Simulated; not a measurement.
# Timings for C4H6CrS4: HF and r²SCAN

C4H6CrS4 (SMILES CC1[S][Cr+]2([S]C(C)=[S]->2)<-[S]=1) has 15 atoms, and is taken here with a charge of +1 and with spin multiplicity 6, which need not be its ground state. A run at the r²SCAN-D4/def2-SVP level (189 basis functions) finished in 6.0 s, on 8 threads of an Intel Xeon Platinum 8488C (Sapphire Rapids). Every run below took under a minute.

Neighbour distances: Cr–S 2.39 Å, C–S 1.69 Å, C–C 1.47 Å, C–H 1.09 Å. Single points, run with an electronic-structure code. Settings: unrestricted. Hardware for each run: 8 threads of an Intel Xeon Platinum 8488C (Sapphire Rapids).
- r²SCAN-D4 (def2-SVP, 189 functions; no search from other starts): 6.0 s; energy −2792.14325 hartree
- HF (STO-3G, 80 functions): 13 s; energy −2758.20325 hartree

No ratio is drawn from the two times, since the runs differ in settings. ⟨S²⟩ of the unrestricted determinant reaches 9.22, against 8.75 for a pure spin state.

The r²SCAN-D4/def2-SVP run was launched with `dft run input.yaml --threads 8 --pin off --max-ram 13920MiB --events-out events.jsonl --progress --plain --runs-dir runs`.

Each time is the wall time of a single run on a shared host, where other jobs can slow it. The program was a development build of December 2026, and later builds may differ in speed. Unless noted, its times include a search for a lower state from other starts. The results hold for the settings shown, and need not be converged.
